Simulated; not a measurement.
# What PBEsol and r²SCAN cost for NdLaN2

The system is a crystal of composition NdLaN2. A run at the r²SCAN+U level (8 atoms, 3×5×6 k mesh) needed 4.3 min, on 4 threads of an Intel Xeon Platinum 8175M (Skylake). Every run below took under five minutes.

Cell: 8 atoms, space group R-3m, edges of 12.276, 3.694 and 6.410 Å, angles of 90°, 29.4° and 90°, 17.86 Å³ per atom. Single points with forces and stress, computed with an electronic-structure code. Settings: a 3×5×6 k mesh; spin-polarised. Each run used 4 threads of an Intel Xeon Platinum 8175M (Skylake).

| Method | Basis | Gap (eV) | Pressure (GPa) | Wall time | Notes |
| --- | --- | --- | --- | --- | --- |
| PBEsol | PAW, 420 eV | none | −6.4 | 94 s |  |
| r²SCAN+U | PAW, 500 eV | 0.26 | 0.2 | 4.3 min | U = 4 eV on La, 4 eV on Nd |

No ratio is drawn from the two times, since the runs differ in settings.

The r²SCAN+U run was launched with `dft run input.yaml --threads 4 --pin off --max-ram 11264MiB --backend cpu --events-out ev --progress --plain --runs-dir out`.

Each time is the wall time of a single run on a shared host, where other jobs can slow it. The times of the program are those of a development build of December 2026. With spin, its times can include a search for a lower state. Gaps are read on the k mesh, which can miss the band edges. Some runs may not have reached the lowest state. The results hold for the settings shown, and need not be converged.
